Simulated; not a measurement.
# CHB2S: results and run times by method

CHB2S has 5 atoms, and is taken here with a charge of +1 and with spin multiplicity 1. A run at the CCSD(T)/def2-TZVPP level (149 basis functions) finished in 12 s, on 2 threads of an Arm Neoverse V2.

Neighbour distances include: C–S 1.74 Å, B–S 1.86 Å, B–C 1.37 to 1.53 Å, B–B 1.50 Å. Single points, computed with an electronic-structure code. Settings: def2-TZVPP (149 functions). Hardware for each run: 2 threads of an Arm Neoverse V2.

| Method | Energy (hartree) | Correlation energy (hartree) | HOMO–LUMO gap (eV) | Wall time | Notes |
| --- | --- | --- | --- | --- | --- |
| PBE-D4 | −485.84286 | – | – | 1.3 s |  |
| r²SCAN-D4 | −486.04584 | – | – | 3.0 s |  |
| B3LYP-D4 | −486.15277 | – | – | 1.9 s |  |
| PBE0-D4 | −485.87350 | – | 4.20 | 1.8 s |  |
| ωB97M-V | −486.07667 | – | – | 5.5 s |  |
| CCSD(T) | −485.43679 | −0.56609 | – | 12 s | 8 frozen orbitals |

With matching settings and hardware, r²SCAN-D4 took about 2.3 times as long as PBE-D4, ωB97M-V about 4.2 times and CCSD(T) about 9.1 times.

The CCSD(T) run was launched with `dft run in.yaml --threads 2 --pin off --events-out ev --progress --plain --max-ram 4352MiB`.

Times are wall-clock times, each measured once on a shared host, where other jobs can slow it. The times of the program are those of a development build of December 2026. Unless noted, its times include a search for a lower state from other starts. The results hold for the settings shown, and need not be converged.
